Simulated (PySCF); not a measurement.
# The cost of calculations on C6H5BO2

C6H5BO2 (SMILES B1Oc2ccccc2O1) has 14 atoms, and is taken here as neutral and with spin multiplicity 1. An NMR calculation at the PBE0/pcSseg-2 level (394 basis functions) took 2.6 min in PySCF, on 2 threads of an Intel Xeon at 2.5 GHz. Every run below took under five minutes.

Neighbour distances include: C–O 1.37 Å, B–O 1.38 Å, C–C 1.38 to 1.39 Å, C–H 1.08 Å. NMR calculations, computed with PySCF 2.14.0 (with in-house routines). Settings: pcSseg-2 (394 functions); density fitting. Hardware for each run: 2 threads of an Intel Xeon at 2.5 GHz.

| Method | Mean C shielding (ppm) | Mean H shielding (ppm) | HOMO–LUMO gap (eV) | Wall time | Notes |
| --- | --- | --- | --- | --- | --- |
| KT3 | 56.9 | 24.82 | 4.57 | 2.9 min |  |
| B97-2 | 50.7 | 24.66 | 6.12 | 2.1 min |  |
| PBE0 | 48.6 | 24.47 | 6.39 | 2.6 min | also field gradients |
| ωB97X-D | 47.1 | 24.59 | 9.84 | 3.4 min |  |

On like hardware and at like settings, ωB97X-D took about 1.2 times as long as KT3. No ratio to KT3 is drawn for PBE0, since the runs differ in settings.

Each time is the wall time of a single run on a host shared with other jobs, which makes it rough. The results hold for the settings shown, and need not be converged.
